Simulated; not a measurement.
# Timings for Sr3Te3: PBE, PBE0 and more

Sr3Te3 has 6 atoms, and is taken here with a charge of −1 and with spin multiplicity 2. A run at the PBE0-D4/def2-TZVPD level (276 basis functions) took 36 s, on 4 threads of an Arm Neoverse V1. Every run below took under a minute.

Neighbour distances: Sr–Te 3.04 Å, Sr–Sr 4.69 Å. Single points, run with an electronic-structure code. Settings: def2-TZVPD (276 functions); unrestricted; no search from other starts; core potential. Each one ran with 4 threads of an Arm Neoverse V1.

| Method | Energy (hartree) | Wall time | Notes |
| --- | --- | --- | --- |
| PBE-D4 | −896.57310 | 15 s | started from an earlier run |
| BHLYP-D4 | −896.26116 | 33 s | started from an earlier run |
| PBE0-D4 | −896.61323 | 36 s |  |

No ratio to PBE-D4 is drawn for BHLYP-D4 or PBE0-D4, because of different settings or a start from an earlier run. The highest filled level lies above zero in at least one run, where the extra charge is then held only by the finite basis.

The PBE0-D4 run was launched with `dft run in.yaml --threads 4 --pin off --events-out ev --progress --plain --max-ram 4787MiB`.

Each time is the wall time of a single run on a shared host, where other jobs can slow it. The times of the program are those of a development build of December 2026. Results belong to these settings; their convergence is not shown here.
